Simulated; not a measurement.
# Timings for Sn17AsH28: PBE, RPA@PBE and more

Sn17AsH28 has 46 atoms, and is taken here with a charge of −1 and with spin multiplicity 1. A run at the RPA@PBE/def2-SVP level (614 basis functions) needed 20 s, on one NVIDIA H100 GPU and 4 threads of an AMD EPYC 7R13 (Zen 3), building on an earlier run. Every run below took under a minute.

Neighbour distances: Sn–Sn 2.81 to 2.91 Å, Sn–As 2.65 to 2.67 Å, Sn–H 1.74 to 1.81 Å, As–H 1.54 Å. Single points, computed with an electronic-structure code. Settings: def2-SVP (614 functions); no search from other starts; core potential. Hardware for each run: one NVIDIA H100 GPU and 4 threads of an AMD EPYC 7R13 (Zen 3).

| Method | Energy (hartree) | Correlation energy (hartree) | HOMO–LUMO gap (eV) | Wall time | Notes |
| --- | --- | --- | --- | --- | --- |
| PBE-D4 | −5895.47802 | – | 1.99 | 8.0 s | density fitting; started from an earlier run; also forces |
| r²SCAN-D4 | −5897.21474 | – | 2.27 | 8.0 s | density fitting; started from an earlier run |
| PBE0 | −5895.63905 | – | – | 4.6 s | density fitting |
| B2PLYP | −5890.65187 | – | – | 13 s | 77 frozen orbitals; density fitting; started from an earlier run |
| MP2 | −5879.55596 | −2.20375 | – | 17 s | 77 frozen orbitals; started from an earlier run |
| RPA@PBE | −5880.92490 | −3.90510 | – | 20 s | 77 frozen orbitals; started from an earlier run |

No ratio to PBE-D4 is drawn for the higher levels, since the runs differ in settings. A busy host probably lengthened the runs of MP2 and RPA@PBE.

The RPA@PBE run was launched with `dft run in.yaml --threads 4 --pin off --events-out ev --progress --plain --max-ram 46080MiB --backend cuda --devices 0, --max-vram 37GiB`.

Each time is the wall time of a single run on a shared host, where other jobs can slow it. Other jobs may have used the GPU too. The program was a development build of December 2026, and later builds may differ in speed. The results hold for the settings shown, and need not be converged.
